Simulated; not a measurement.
Timings for C3H3AlSe: r²SCAN, CCSD(T) and more

C3H3AlSe has 8 atoms, and is taken here as neutral and with spin multiplicity 1. A run at the CCSD(T)/def2-SVP level (107 basis functions) finished in 20 s, on 2 threads of an Intel Xeon at 2.5 GHz (Skylake/Cascade Lake). Every run below took under a minute.

Neighbour distances: Al–Se 2.13 Å, Al–C 1.97 Å, C–C 1.21 to 1.45 Å, C–H 1.07 to 1.10 Å. Single points, computed with an electronic-structure code. Each one ran with 2 threads of an Intel Xeon at 2.5 GHz (Skylake/Cascade Lake).

Method   Basis                       Energy (hartree)  Correlation energy (hartree)  HOMO–LUMO gap (eV)  Dipole (D)  Wall time  Notes
PBE0     def2-TZVPD (238 functions)  −2759.58311       –                             4.96                4.33        21 s       also forces
MP2      def2-TZVPP (225 functions)  −2757.93462       −0.79700                      –                   –           14 s       17 frozen orbitals
CCSD(T)  def2-SVP (107 functions)    −2757.35144       −0.72350                      –                   –           20 s       17 frozen orbitals

No ratio to PBE0/def2-TZVPD is drawn for MP2/def2-TZVPP or CCSD(T)/def2-SVP, since the runs differ in settings.

Another geometry was used too. Neighbour distances: Al–Se 2.18 Å, Al–C 2.02 Å, C–C 1.20 to 1.46 Å, C–H 1.05 to 1.10 Å. Single point, run with an electronic-structure code. Settings: def2-SVP (107 functions); no search from other starts. r²SCAN-D4 took 2.9 s on 2 threads of an Intel Xeon at 2.5 GHz (Skylake/Cascade Lake). Result: energy −2759.51348 hartree, HOMO–LUMO gap 3.52 eV.

The CCSD(T)/def2-SVP run was launched with:
    dft run input.yaml --threads 2 --pin off --max-ram 4350MiB --events-out events.jsonl --progress --plain --runs-dir runs

Each time is the wall time of a single run on a shared host, where other jobs can slow it. The times of the program are those of a development build of December 2026. Unless noted, its times include a search for a lower state from other starts. The results hold for the settings shown, and need not be converged.
